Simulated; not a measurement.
# Timings for C8H18: PBE, MP2 and more

C8H18 (SMILES CCCC(C)CCC) has 26 atoms, and is taken here as neutral and with spin multiplicity 1. A run at the MP2/cc-pVTZ level (484 basis functions) took 54 s, on 4 threads of an Intel Xeon at 2.5 GHz (Skylake/Cascade Lake). Every run below took under five minutes.

Neighbour distances: C–C 1.53 to 1.54 Å, C–H 1.09 to 1.10 Å. Single points, run with an electronic-structure code. Hardware for each run: 4 threads of an Intel Xeon at 2.5 GHz (Skylake/Cascade Lake).

| Method | Basis | Energy (hartree) | Dipole (D) | Wall time | Notes |
| --- | --- | --- | --- | --- | --- |
| PBE-D4 | def2-TZVPP | −315.37461 | 0.09 | 20 s | also forces |
| r²SCAN-D4 | def2-TZVPP | −315.61951 | 0.09 | 34 s | also forces |
| B3LYP-D4 | def2-TZVPP | −315.86816 | 0.09 | 39 s | also forces |
| PBE0-D4 | def2-TZVPP | −315.43997 | 0.09 | 37 s | also forces |
| ωB97M-V | def2-TZVPP | −315.62547 | 0.09 | 63 s | also forces |
| B2PLYP | def2-TZVPP | −315.50416 | – | 57 s |  |
| MP2 | cc-pVTZ (484 functions) | −314.96292 | – | 54 s |  |

On like hardware and at like settings, r²SCAN-D4/def2-TZVPP took about 1.7 times as long as PBE-D4/def2-TZVPP, and ωB97M-V/def2-TZVPP about 3.1 times. No ratio to PBE-D4/def2-TZVPP is drawn for B2PLYP/def2-TZVPP or MP2/cc-pVTZ, since the runs differ in settings.

The MP2/cc-pVTZ run was launched with `dft run input.yaml --threads 4 --pin off --max-ram 11264MiB --backend cpu --events-out ev --progress --plain --runs-dir out`.

Times are wall-clock times, each measured once on a shared host, where other jobs can slow it. The program was a development build of December 2026, and later builds may differ in speed. Unless noted, its times include a search for a lower state from other starts. Results belong to these settings; their convergence is not shown here.
